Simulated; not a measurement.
Si2H3S at 2 levels of theory: results, times and hardware

Si2H3S (SMILES S.[Si][SiH]) has 6 atoms, and is taken here as neutral and with spin multiplicity 2. A run at the r²SCAN-D4/def2-SVP level (69 basis functions) needed 4.2 s, on 1 thread of an Arm Neoverse V2.

Neighbour distances: Si–Si 2.14 Å, S–H 1.33 to 1.36 Å, Si–H 1.49 Å. No bond of normal length joins H2S and Si2H, which come within 2.61 Å. Single points, computed with an electronic-structure code. Settings: unrestricted. Each run used 1 thread of an Arm Neoverse V2.

Method     Basis                    Energy (hartree)  Wall time  Notes
r²SCAN-D4  def2-SVP (69 functions)  −978.45041        4.2 s      no search from other starts
HF         STO-3G (30 functions)    −965.89372        0.60 s

No cost ratio is given, since the runs differ in settings. ⟨S²⟩ of the unrestricted determinant reaches 1.49, against 0.75 for a pure spin state.

The r²SCAN-D4/def2-SVP run was launched with:
    dft run input.yaml --threads 1 --pin off --max-ram 2610MiB --events-out events.jsonl --progress --plain --runs-dir runs

Times are wall-clock times, each measured once on a host shared with other jobs, which makes it rough. The program was a development build of December 2026, and later builds may differ in speed. Unless noted, its times include a search for a lower state from other starts. The results hold for the settings shown, and need not be converged.
